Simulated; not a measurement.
# How long does MP2 take for CAlBCl2?

CAlBCl2 (SMILES Cl[B][C][Al][Cl]) has 5 atoms, and is taken here as neutral and with spin multiplicity 3, which need not be its ground state. A run at the MP2/def2-TZVPP level (188 basis functions) took 87 s, on 1 thread of an Intel Xeon at 2.5 GHz (Skylake/Cascade Lake).

Neighbour distances: Al–Cl 2.13 Å, B–Cl 1.69 Å, Al–C 1.90 Å, B–C 1.38 Å. Single points, computed with an electronic-structure code. Settings: unrestricted. Each one ran with 1 thread of an Intel Xeon at 2.5 GHz (Skylake/Cascade Lake).
- PBE0 (def2-TZVPD, 209 functions; also forces): 2.6 min; energy −1225.31785 hartree, dipole 2.54 D
- MP2 (def2-TZVPP, 188 functions; 17 frozen orbitals): 87 s; energy −1224.16093 hartree, correlation energy −0.62638 hartree
- CCSD(T) (def2-SVP, 82 functions; 17 frozen orbitals): 38 s; energy −1223.59307 hartree, correlation energy −0.52822 hartree

No ratio to PBE0/def2-TZVPD is drawn for MP2/def2-TZVPP or CCSD(T)/def2-SVP, since the runs differ in settings.

Another geometry was used too. Neighbour distances: Al–Cl 2.05 Å, B–Cl 1.65 Å, Al–C 1.95 Å, B–C 1.38 Å. Single point, run with an electronic-structure code. Settings: def2-SVP (82 functions); unrestricted; no search from other starts. r²SCAN-D4 took 24 s on 1 thread of an Intel Xeon at 2.5 GHz (Skylake/Cascade Lake). Result: energy −1225.22504 hartree.

The MP2/def2-TZVPP run was launched with `dft run input.yaml --threads 1 --pin off --max-ram 2610MiB --events-out events.jsonl --progress --plain --runs-dir runs`.

Each time is the wall time of a single run on a host shared with other jobs, which makes it rough. The program was a development build of December 2026, and later builds may differ in speed. Unless noted, its times include a search for a lower state from other starts. Results belong to these settings; their convergence is not shown here.
